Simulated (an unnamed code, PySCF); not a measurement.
# Timings for C2H10OSi2: PBE, CCSD(T) and more

C2H10OSi2 (SMILES O[SiH2]CC[SiH3]) has 15 atoms, and is taken here as neutral and with spin multiplicity 1. A run at the CCSD(T)/def2-TZVPP level (317 basis functions) finished in 15 s in the unnamed code, on one NVIDIA H100 GPU and 2 threads of an AMD EPYC 7R13 (Zen 3).

Neighbour distances include: Si–O 1.65 Å, Si–C 1.87 to 1.88 Å, C–C 1.53 Å, Si–H 1.48 to 1.49 Å. Single points, run with the unnamed code. Hardware for each run: one NVIDIA H100 GPU and 2 threads of an AMD EPYC 7R13 (Zen 3).

| Method | Basis | Energy (hartree) | Correlation energy (hartree) | HOMO–LUMO gap (eV) | Dipole (D) | Wall time | Notes |
| --- | --- | --- | --- | --- | --- | --- | --- |
| LDA | def2-TZVPP (317 functions) | −732.90370 | – | 5.92 | – | 4.1 s |  |
| revPBE-D4 | def2-TZVPP (317 functions) | −736.42244 | – | 6.18 | – | 3.9 s |  |
| B97M-V | def2-TZVPP (317 functions) | −736.39764 | – | 6.67 | – | 3.5 s |  |
| r²SCAN-D4 | def2-TZVPP (317 functions) | −736.42564 | – | 6.82 | 1.83 | 5.5 s | also forces |
| CAM-B3LYP-D4 | def2-TZVPP (317 functions) | −736.51736 | – | 10.63 | – | 6.0 s |  |
| HSE06-D4 | def2-TZVPP (317 functions) | −736.12351 | – | 7.53 | – | 7.0 s |  |
| PBE0-D4 | def2-TZVPP (317 functions) | −736.14660 | – | 8.30 | – | 2.8 s |  |
| B2PLYP | def2-TZVPP (317 functions) | −736.19374 | – | – | – | 4.9 s | 13 frozen orbitals |
| MP2 | def2-QZVPP (611 functions) | −735.35850 | −0.91156 | – | – | 8.6 s | 13 frozen orbitals |
| RPA@PBE | def2-TZVPP (317 functions) | −735.83015 | −1.47436 | – | – | 5.5 s | 13 frozen orbitals |
| CCSD(T) | def2-TZVPP (317 functions) | −735.36746 | −0.94642 | – | – | 15 s | 13 frozen orbitals |

No ratio to LDA/def2-TZVPP is drawn for the higher levels, because of different settings or a GPU on a shared host.

Another geometry was used too. Neighbour distances include: Si–O 1.67 Å, Si–C 1.87 to 1.89 Å, C–C 1.53 Å, Si–H 1.50 Å. NMR calculations, computed with PySCF 2.14.0 (with in-house routines). Settings: pcSseg-1 (149 functions); density fitting. Hardware for each run: 1 thread of an Arm Neoverse V1.

| Method | Mean C shielding (ppm) | Mean H shielding (ppm) | HOMO–LUMO gap (eV) |
| --- | --- | --- | --- |
| PBE | 171.7 | 28.58 | 6.36 |
| B3LYP | 171.5 | 28.91 | 8.01 |

The CCSD(T)/def2-TZVPP run was launched with `dft run in.yaml --threads 2 --pin off --events-out ev --progress --plain --max-ram 32768MiB --backend cuda --devices 0, --max-vram 18GiB`.

Times are wall-clock times, each measured once on a host shared with other jobs, which makes it rough. Other jobs may have used the GPU too. The times of the unnamed code are those of a development build of December 2026. Unless noted, its times include a search for a lower state from other starts. The results hold for the settings shown, and need not be converged.
